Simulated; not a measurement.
# CH3O3 at 11 levels of theory: results, times and hardware

CH3O3 (SMILES O=C=O.[OH3+]) has 7 atoms, and is taken here with a charge of +1 and with spin multiplicity 1. A run at the CCSD(T)/def2-TZVPPD level (208 basis functions) finished in 39 s, on 4 threads of an Arm Neoverse V1. Every run below took under a minute.

Neighbour distances: C–O 1.14 to 1.17 Å, O–H 0.97 to 1.03 Å. No bond of normal length joins H3O and CO2, which come within 1.48 Å. Single points, run with an electronic-structure code. Hardware for each run: 4 threads of an Arm Neoverse V1.

| Method | Basis | Energy (hartree) | Correlation energy (hartree) | HOMO–LUMO gap (eV) | Wall time | Notes |
| --- | --- | --- | --- | --- | --- | --- |
| PBE-D4 | def2-TZVPPD (208 functions) | −265.16320 | – | – | 1.1 s |  |
| revPBE-D4 | def2-TZVPPD (208 functions) | −265.37112 | – | – | 1.1 s |  |
| B97M-V | def2-TZVPPD (208 functions) | −265.36607 | – | – | 3.9 s |  |
| r²SCAN-D4 | def2-TZVPPD (208 functions) | −265.30641 | – | – | 2.0 s |  |
| HF | STO-3G (23 functions) | −260.43873 | – | – | 0.10 s |  |
| B3LYP-D4 | def2-TZVPPD (208 functions) | −265.44092 | – | – | 1.6 s |  |
| PBE0-D4 | def2-TZVPPD (208 functions) | −265.15321 | – | 9.96 | 1.3 s |  |
| ωB97M-V | def2-TZVPPD (208 functions) | −265.35645 | – | – | 4.1 s |  |
| B2PLYP | def2-TZVPPD (208 functions) | −265.26580 | – | – | 2.6 s | 4 frozen orbitals |
| MP2 | def2-QZVPPD (360 functions) | −265.01557 | −0.92388 | – | 7.0 s | 4 frozen orbitals |
| CCSD(T) | def2-TZVPPD (208 functions) | −264.97668 | −0.89605 | – | 39 s | 4 frozen orbitals |

On like hardware and at like settings, ωB97M-V/def2-TZVPPD took about 3.7 times as long as PBE-D4/def2-TZVPPD, B2PLYP/def2-TZVPPD about 2.4 times and CCSD(T)/def2-TZVPPD about 35 times. No ratio to PBE-D4/def2-TZVPPD is drawn for MP2/def2-QZVPPD, since the runs differ in settings.

The CCSD(T)/def2-TZVPPD run was launched with `dft run in.yaml --threads 4 --pin off --events-out ev --progress --plain --max-ram 9574MiB`.

Times are wall-clock times, each measured once on a host shared with other jobs, which makes it rough. The program was a development build of December 2026, and later builds may differ in speed. Unless noted, its times include a search for a lower state from other starts. Results belong to these settings; their convergence is not shown here.
